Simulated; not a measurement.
# CH11FSi4: results and run times by method

CH11FSi4 (SMILES C[SiH](F)[SiH]([SiH3])[SiH3]) has 17 atoms, and is taken here as neutral and with spin multiplicity 3, which need not be its ground state. A run at the PBE0/def2-SVPD level (227 basis functions) took 24 s, on 4 threads of an Arm Neoverse V2.

Neighbour distances include: Si–Si 2.34 to 2.35 Å, Si–F 1.64 Å, Si–C 1.87 Å, Si–H 1.49 to 1.50 Å. Single point, run with an electronic-structure code. Settings: def2-SVPD (227 functions); unrestricted. PBE0 took 24 s on 4 threads of an Arm Neoverse V2. Result: energy −1301.31401 hartree.

Another geometry was used too. Neighbour distances include: Si–Si 2.33 Å, Si–F 1.62 Å, Si–C 1.90 Å, Si–H 1.46 to 1.49 Å. Single point, run with an electronic-structure code. Settings: def2-SVP (155 functions); unrestricted; no search from other starts. r²SCAN-D4 took 5.7 s on 4 threads of an Arm Neoverse V2. Result: energy −1301.74937 hartree.

The PBE0/def2-SVPD run was launched with `dft run input.yaml --threads 4 --pin off --max-ram 7830MiB --events-out events.jsonl --progress --plain --runs-dir runs`.

Times are wall-clock times, each measured once on a host shared with other jobs, which makes it rough. The program was a development build of December 2026, and later builds may differ in speed. Unless noted, its times include a search for a lower state from other starts. The results hold for the settings shown, and need not be converged.
